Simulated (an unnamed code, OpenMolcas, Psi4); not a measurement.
# How long does CCSD(T) take for F2?

F2 has 2 atoms, and is taken here with a charge of −1 and with spin multiplicity 2. A run at the CCSD(T)/pc-3 level (128 basis functions) finished in 20 s in the unnamed code, on 1 thread of an Arm Neoverse V1.

Neighbour distances: F–F 1.38 Å. Single points, run with the unnamed code. Settings: unrestricted. Hardware for each run: 1 thread of an Arm Neoverse V1.
- MP2 (def2-TZVP, 62 functions; 2 frozen orbitals): 0.33 s; energy −199.25298 hartree, correlation energy −0.51343 hartree
- CCSD(T) (pc-3, 128 functions; 2 frozen orbitals): 20 s; energy −199.35104 hartree, correlation energy −0.59698 hartree

No cost ratio is given, since the runs differ in settings.

The geometry is the same as above. Single point, run with Psi4 1.11. Settings: def2-TZVPD (80 functions); unrestricted; density fitting; PBE0, on 1 thread of an Intel Xeon Platinum 8259CL (Cascade Lake). Result: energy −199.41266 hartree.

The highest filled level lies above zero in at least one run, where the extra charge is then held only by the finite basis.

The geometry is the same as above. Single point, computed with OpenMolcas 26.06. Settings: def2-SVP (28 functions); unrestricted; revPBE, on 1 thread of an Arm Neoverse V1. Result: energy −199.20960 hartree.

The highest filled level lies above zero in at least one run, where the extra charge is then held only by the finite basis.

The CCSD(T)/pc-3 run was launched with `dft run in.yaml --threads 1 --pin off --max-ram 3480MiB --events-out events.jsonl --progress --plain --runs-dir runs`.

Times are wall-clock times, each measured once on a host shared with other jobs, which makes it rough. The times of the unnamed code are those of a development build of December 2026. Unless noted, its times include a search for a lower state from other starts. Results belong to these settings; their convergence is not shown here.
